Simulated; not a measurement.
# C4H8Si at 11 levels of theory: results, times and hardware

C4H8Si (SMILES C=C=C(C)[SiH3]) has 13 atoms, and is taken here as neutral and with spin multiplicity 1. A run at the CCSD(T)/def2-TZVPP level (278 basis functions) took 2.3 min, on 4 threads of an Arm Neoverse V2. Every run below took under five minutes.

Neighbour distances: Si–C 1.87 Å, C–C 1.30 to 1.51 Å, Si–H 1.48 to 1.49 Å, C–H 1.09 Å. Single points, run with an electronic-structure code. Each run used 4 threads of an Arm Neoverse V2.

| Method | Basis | Energy (hartree) | Correlation energy (hartree) | HOMO–LUMO gap (eV) | Dipole (D) | Wall time | Notes |
| --- | --- | --- | --- | --- | --- | --- | --- |
| LDA | def2-TZVPP (278 functions) | −444.08045 | – | 5.32 | – | 1.1 s |  |
| revPBE-D4 | def2-TZVPP (278 functions) | −446.66145 | – | 5.36 | – | 1.8 s |  |
| B97M-V | def2-TZVPP (278 functions) | −446.66966 | – | 5.83 | – | 8.0 s |  |
| r²SCAN-D4 | def2-TZVPP (278 functions) | −446.61246 | – | 5.78 | 0.70 | 3.9 s | also forces |
| HSE06-D4 | def2-TZVPP (278 functions) | −446.40626 | – | 6.69 | – | 2.8 s |  |
| PBE0-D4 | def2-TZVPP (278 functions) | −446.42314 | – | 7.47 | – | 2.5 s |  |
| ωB97X-V | def2-TZVPP (278 functions) | −446.64232 | – | 11.92 | – | 7.0 s |  |
| B2PLYP | def2-TZVPP (278 functions) | −446.46662 | – | – | – | 4.7 s | 9 frozen orbitals |
| MP2 | def2-QZVPP (538 functions) | −445.91206 | −0.82411 | – | – | 21 s | 9 frozen orbitals |
| RPA@PBE | def2-TZVPP (278 functions) | −446.34734 | −1.33071 | – | – | 4.6 s | 9 frozen orbitals |
| CCSD(T) | def2-TZVPP (278 functions) | −445.93612 | −0.86408 | – | – | 2.3 min | 9 frozen orbitals |

With matching settings and hardware, B2PLYP/def2-TZVPP took about 4.1 times as long as LDA/def2-TZVPP, RPA@PBE/def2-TZVPP about 4.0 times and CCSD(T)/def2-TZVPP about 120 times. No ratio to LDA/def2-TZVPP is drawn for r²SCAN-D4/def2-TZVPP or MP2/def2-QZVPP, since the runs differ in settings.

The CCSD(T)/def2-TZVPP run was launched with `dft run in.yaml --threads 4 --pin off --events-out ev --progress --plain --max-ram 10444MiB`.

Each time is the wall time of a single run on a shared host, where other jobs can slow it. The times of the program are those of a development build of December 2026. Unless noted, its times include a search for a lower state from other starts. Results belong to these settings; their convergence is not shown here.
